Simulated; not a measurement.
# What PBE and PBE-QIDH cost for Al2S3

Al2S3 has 5 atoms, and is taken here with a charge of −1 and with spin multiplicity 2. A run at the PBE-QIDH/aug-cc-pVDZ level (135 basis functions) took 20 s, on 4 threads of an Arm Neoverse V1. Every run below took under a minute.

Neighbour distances: Al–S 2.02 to 2.19 Å. Single points, run with an electronic-structure code. Settings: unrestricted; no search from other starts. Each run used 4 threads of an Arm Neoverse V1.
- PBE-D4 (def2-TZVPD, 224 functions; started from an earlier run): 5.5 s; energy −1678.93412 hartree
- r²SCAN-D4 (def2-TZVPD, 224 functions; started from an earlier run): 15 s; energy −1679.57071 hartree
- PBE0-D4 (def2-TZVPD, 224 functions): 13 s; energy −1679.06106 hartree
- PBE-QIDH (aug-cc-pVDZ, 135 functions; 25 frozen orbitals; also forces): 20 s; energy −1678.53490 hartree

No ratio to PBE-D4/def2-TZVPD is drawn for r²SCAN-D4/def2-TZVPD, PBE0-D4/def2-TZVPD or PBE-QIDH/aug-cc-pVDZ, because of different settings or a start from an earlier run.

The PBE-QIDH/aug-cc-pVDZ run was launched with `dft run in.yaml --threads 4 --pin off --events-out ev --progress --plain --max-ram 4787MiB`.

Times are wall-clock times, each measured once on a host shared with other jobs, which makes it rough. The times of the program are those of a development build of December 2026. Results belong to these settings; their convergence is not shown here.
